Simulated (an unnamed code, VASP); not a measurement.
# How long does HSE06 take for CsCaBr3?

The system is a crystal of composition CsCaBr3. A run at the HSE06 level (5 atoms, 4×4×4 k mesh) finished in 67 s in the unnamed code, on 4 threads of an Arm Neoverse V1.

Cell: 5 atoms, space group Pm-3m, edges of 5.707 Å, angles of 90°, 37.17 Å³ per atom. Single points with forces, stress and bands on a path, run with the unnamed code. Settings: a 4×4×4 k mesh; no spin polarisation.

| Method | Basis | Gap (eV) | Pressure (GPa) | Wall time | Hardware |
| --- | --- | --- | --- | --- | --- |
| LDA | PAW, 420 eV | 4.08 | −2.1 | 1.1 s | 4 threads, Arm Neoverse V2 |
| PBE | PAW, 420 eV | 4.48 | 0.7 | 2.6 s | 2 threads, Arm Neoverse V1 |
| r²SCAN | PAW, 500 eV | 5.20 | 0.0 | 2.8 s | 4 threads, Arm Neoverse V2 |
| HSE06 | PAW, 420 eV | 5.64 | 0.4 | 67 s | 4 threads, Arm Neoverse V1 |
| PBE0 | PAW, 420 eV | 6.34 | 0.4 | 52 s | 4 threads, Arm Neoverse V2 |

At the same numerical settings on the same kind of machine, PBE0 took about 47 times as long as LDA. No ratio to LDA is drawn for r²SCAN or HSE06, since the runs differ in hardware or settings. From PBE to HSE06 the gap goes from 4.48 to 5.64 eV.

The cell is the same as above. Single points, run with VASP 6.6.1.

| Method | Basis | k mesh | Gap (eV) | Pressure (GPa) | Hardware | Notes |
| --- | --- | --- | --- | --- | --- | --- |
| PBE+SOC | PAW (Br, Ca_sv, Cs_sv), 500 eV | 4×4×4 | – | 0.7 | 1 MPI rank, Intel Xeon Gold 6455B (Sapphire Rapids) | noncollinear spin; also populations |
| r²SCAN | PAW (Br, Ca_sv, Cs_sv), 550 eV | 4×4×4 | 5.20 | 0.1 | 1 MPI rank, Intel Xeon | no spin polarisation; also fields on a grid |
| HSE06 | PAW (Br, Ca_sv, Cs_sv), 400 eV | 2×2×2 | 5.63 | 0.5 | 1 MPI rank, Intel Xeon | no spin polarisation |

Starting cell: 5 atoms, space group Pm-3m, edges of 5.766 Å, angles of 90°, 38.34 Å³ per atom. Relaxations of cell and atoms, run with the unnamed code. Settings: a 4×4×4 k mesh; no spin polarisation. Each run used 4 threads of an Arm Neoverse V2.

| Method | Basis | Relaxed volume (Å³/atom) | Gap (eV) | Wall time | Notes |
| --- | --- | --- | --- | --- | --- |
| LDA | PAW, 420 eV | 33.82 | 4.35 | 3.4 s |  |
| r²SCAN | PAW, 500 eV | 37.17 | 5.20 | 8.2 s | also fields on a grid |

No cost ratio is given, since the runs differ in settings.

The HSE06 (unnamed code) run was launched with `dft run input.yaml --threads 4 --pin off --max-ram 4608MiB --backend cpu --events-out ev --progress --plain --runs-dir out`.

Times are wall-clock times, each measured once on a shared host, where other jobs can slow it. The unnamed code was a development build of December 2026, and later builds may differ in speed. Gaps are read on the k mesh, which can miss the band edges. The results hold for the settings shown, and need not be converged.
